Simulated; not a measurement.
# How long does r²SCAN take for C3H8Ca?

C3H8Ca has 12 atoms, and is taken here as neutral and with spin multiplicity 1. A run at the r²SCAN-D4/def2-SVP level (106 basis functions) took 2.8 s, on 2 threads of an Arm Neoverse V1.

Neighbour distances: C–C 1.52 Å, Ca–H 2.57 Å, C–H 1.09 to 1.12 Å. Single points, run with an electronic-structure code. Hardware for each run: 2 threads of an Arm Neoverse V1.

| Method | Basis | Energy (hartree) | Wall time | Notes |
| --- | --- | --- | --- | --- |
| r²SCAN-D4 | def2-SVP (106 functions) | −796.38390 | 2.8 s | no search from other starts |
| HF | STO-3G (36 functions) | −786.84276 | 0.18 s |  |

No cost ratio is given, since the runs differ in settings.

The r²SCAN-D4/def2-SVP run was launched with `dft run input.yaml --threads 2 --pin off --max-ram 4350MiB --events-out events.jsonl --progress --plain --runs-dir runs`.

Times are wall-clock times, each measured once on a shared host, where other jobs can slow it. The times of the program are those of a development build of December 2026. Unless noted, its times include a search for a lower state from other starts. The results hold for the settings shown, and need not be converged.
